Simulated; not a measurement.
How long does HSE06 take for CuGa26As27?

The system is a supercell of composition CuGa26As27 with a charge of −1 per cell. A run at the HSE06 level (54 atoms, 1×1×1 shifted k mesh) finished in 94 s, on one NVIDIA H100 GPU and 4 threads of an AMD EPYC 7R13 (Zen 3), building on an earlier run. Every run below took under five minutes.

Cell: 54 atoms, edges of 12.017 Å, angles of 60°, 22.72 Å³ per atom. Single points with forces, run with an electronic-structure code. Settings: spin-polarised; total moment held. Each one ran with one NVIDIA H100 GPU and 4 threads of an AMD EPYC 7R13 (Zen 3).

Method  Basis                         k mesh         Gap (eV)  Largest force (eV/Å)  Net moment (μB)  Wall time  Notes
r²SCAN  PAW (an earlier set), 500 eV  2×2×2 shifted  none      0.158                 1.00             13 s
HSE06   PAW (an earlier set), 420 eV  1×1×1 shifted  –         0.524                 –                94 s       started from an earlier run; also populations, field gradients and analysis of states

No cost ratio is given, since the runs differ in settings. At one k point in this cell, the results of HSE06 may be off.

Times are wall-clock times, each measured once on a shared host, where other jobs can slow it. Other jobs may have used the GPU too. The times of the program are those of a development build of December 2026. With spin, its times can include a search for a lower state. Results belong to these settings; their convergence is not shown here.
